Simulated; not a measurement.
# How long does CCSD(T) take for C2HBFN?

C2HBFN has 6 atoms, and is taken here with a charge of +1 and with spin multiplicity 2. A run at the CCSD(T)/def2-TZVPP level (169 basis functions) needed 2.8 min, on 2 threads of an Arm Neoverse V1. Every run below took under five minutes.

Neighbour distances include: B–F 1.27 Å, C–N 1.15 Å, C–C 1.41 Å, B–C 1.39 Å. Single points, computed with an electronic-structure code. Settings: unrestricted. Each run used 2 threads of an Arm Neoverse V1.

| Method | Basis | Energy (hartree) | Correlation energy (hartree) | Wall time | Notes |
| --- | --- | --- | --- | --- | --- |
| PBE-D4 | def2-TZVPP (169 functions) | −255.69896 | – | 3.9 s |  |
| r²SCAN-D4 | def2-TZVPP (169 functions) | −255.85666 | – | 6.5 s |  |
| B3LYP-D4 | def2-TZVPP (169 functions) | −255.99746 | – | 4.2 s |  |
| PBE0-D4 | def2-TZVPP (169 functions) | −255.69846 | – | 3.8 s |  |
| ωB97M-V | def2-TZVPP (169 functions) | −255.91412 | – | 11 s |  |
| B2PLYP | def2-TZVPP (169 functions) | −255.80641 | – | 6.0 s | 5 frozen orbitals |
| MP2 | def2-QZVPP (315 functions) | −255.49269 | −0.80993 | 30 s | 5 frozen orbitals |
| CCSD(T) | def2-TZVPP (169 functions) | −255.48995 | −0.81817 | 2.8 min | 5 frozen orbitals |

No ratio to PBE-D4/def2-TZVPP is drawn for the higher levels, because of different settings or searches for a lower state. ⟨S²⟩ of the unrestricted determinant reaches 0.95, against 0.75 for a pure spin state.

The CCSD(T)/def2-TZVPP run was launched with `dft run in.yaml --threads 2 --pin off --events-out ev --progress --plain --max-ram 4352MiB`.

Each time is the wall time of a single run on a shared host, where other jobs can slow it. The times of the program are those of a development build of December 2026. Unless noted, its times include a search for a lower state from other starts. Results belong to these settings; their convergence is not shown here.
